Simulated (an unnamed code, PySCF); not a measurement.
The cost of calculations on CH3S

CH3S has 5 atoms, and is taken here with a charge of +1 and with spin multiplicity 1. A run at the CCSD(T)/cc-pVDZ level (47 basis functions) needed 4.2 s in the unnamed code, on 1 thread of an Arm Neoverse V1. Every run below took under five minutes.

Neighbour distances: C–S 1.78 Å, C–H 1.09 to 1.10 Å. Single points, computed with the unnamed code. Settings: cc-pVDZ (47 functions). Each run used 1 thread of an Arm Neoverse V1.

Method   Energy (hartree)  Correlation energy (hartree)  Wall time  Notes
PBE      −437.47845        –                             12 s       unrestricted
B97M-V   −437.60050        –                             44 s       unrestricted
r²SCAN   −437.65405        –                             35 s       unrestricted; also forces
HF       −436.80119        –                             1.1 s      unrestricted
B3LYP    −437.72638        –                             11 s       unrestricted
ωB97M-V  −437.64922        –                             94 s       unrestricted; also forces
ωB97X-V  −437.62930        –                             51 s       unrestricted
B2PLYP   −437.52033        –                             17 s       6 frozen orbitals; unrestricted
MP2      −436.99789        −0.25691                      2.7 s      no frozen orbitals; also forces
RPA@PBE  −437.20843        −0.43338                      28 s       6 frozen orbitals; unrestricted
CCSD(T)  −437.04168        −0.30070                      4.2 s      6 frozen orbitals; also forces

No ratio to PBE is drawn for the higher levels, because of different settings or searches for a lower state. ⟨S²⟩ of the unrestricted determinant reaches 1.02, against 0.00 for a pure spin state.

Another geometry was used too. Neighbour distances: C–S 1.79 Å, C–H 1.09 Å. Single points, run with PySCF 2.14.0. Settings: STO-3G (17 functions). Hardware for each run: 1 thread of an Intel Xeon Platinum 8259CL (Cascade Lake).

Method   Energy (hartree)  Correlation energy (hartree)  HOMO–LUMO gap (eV)  Notes
B3LYP    −432.85324        –                             0.96
B2PLYP   −432.63034        –                             –                   6 frozen orbitals
MP2      −432.08166        −0.07448                      –                   6 frozen orbitals
CISD     −432.10660        −0.09942                      –                   6 frozen orbitals
CCSD(T)  −432.12378        −0.11660                      –                   6 frozen orbitals
CCSDT    −432.12501        −0.11783                      –                   6 frozen orbitals

CCSDT lies 1.23 millihartree below CCSD(T).

The geometry is the same as just above. Single points, run with the unnamed code. Settings: STO-3G (17 functions). Each one ran with 1 thread of an Arm Neoverse V1.

Method   Energy (hartree)  Wall time  Notes
PBE      −432.60717        8.1 s
full CI  −432.12531        2.1 s      6 frozen orbitals

No ratio is drawn from the two times, because of searches for a lower state.

The CCSD(T)/cc-pVDZ run was launched with:
    dft run in.yaml --threads 1 --pin off --events-out ev --progress --plain --max-ram 2393MiB

Times are wall-clock times, each measured once on a host shared with other jobs, which makes it rough. The unnamed code was a development build of December 2026, and later builds may differ in speed. Unless noted, its times include a search for a lower state from other starts. The results hold for the settings shown, and need not be converged.
